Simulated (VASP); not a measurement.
# How long does r²SCAN take for FeCoO3?

The system is a crystal of composition FeCoO3. A run at the r²SCAN+U level (5 atoms, 10×10×10 k mesh) needed 11 min in VASP, with 1 MPI rank on an Intel Xeon.

Cell: 5 atoms, space group P4mm, edges of 3.390, 3.390 and 3.547 Å, angles of 90°, 8.16 Å³ per atom. Single points with forces and stress, computed with VASP 6.6.1.

| Method | Basis | k mesh | Gap (eV) | Pressure (GPa) | Largest force (eV/Å) | Wall time | Hardware | Notes |
| --- | --- | --- | --- | --- | --- | --- | --- | --- |
| LDA+U | PAW (Co, Fe, O), 520 eV | 5×5×5 | none | 44.0 | 7.749 | 15 min | 1 MPI rank, Intel Xeon Platinum 8375C (Ice Lake) | U = 1.77 eV on Fe; noncollinear spin; also populations |
| r²SCAN+U | PAW (Co, Fe, O), 660 eV | 10×10×10 | none | 52.1 | 7.629 | 11 min | 1 MPI rank, Intel Xeon | U = 1.77 eV on Fe; no spin polarisation; also fields on a grid |

No cost ratio is given, since the runs differ in hardware and settings. The forces show that the atoms are well away from equilibrium. The time of r²SCAN+U includes a first step with PBE, which took 2.8 min. A busy host probably lengthened the run of LDA+U.

Each step of the r²SCAN+U run was launched with `mpirun -np 1 vasp_std > vasp.out`.

Each time is the wall time of a single run on a host shared with other jobs, which makes it rough. The results hold for the settings shown, and need not be converged.
